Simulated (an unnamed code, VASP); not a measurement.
The cost of calculations on GeSi23O48

The system is a periodic cell of composition GeSi23O48. A run at the HSE06 level (72 atoms, 1×1×1 k mesh) finished in 16 s in the unnamed code, on one NVIDIA GB300 GPU and 8 threads of an Arm Neoverse V2.

Cell: 72 atoms, edges of 9.895, 9.910 and 10.898 Å, angles of 90°, 90° and 120°, 12.85 Å³ per atom. Single point with forces, populations and analysis of states, run with the unnamed code. Settings: plane waves to 420 eV with PAW; a 1×1×1 k mesh; no spin polarisation. HSE06 took 16 s on one NVIDIA GB300 GPU and 8 threads of an Arm Neoverse V2. Result: gap 7.46 eV, largest force 0.341 eV/Å.

The cell is the same as above. Single point with forces and stress, run with VASP 6.6.1. Settings: plane waves to 600 eV with PAW (Ge_d, O, Si); a 1×1×1 shifted k mesh; no spin polarisation; PBEsol. Result: gap 5.99 eV, pressure 0.3 GPa, largest force 0.115 eV/Å.

Each time is the wall time of a single run on a shared host, where other jobs can slow it. Other jobs may have used the GPU too. The times of the unnamed code are those of a development build of December 2026. Gaps are read on the k mesh, which can miss the band edges. The 1×1×1 mesh is coarse, and a denser one would cost more. The results hold for the settings shown, and need not be converged.
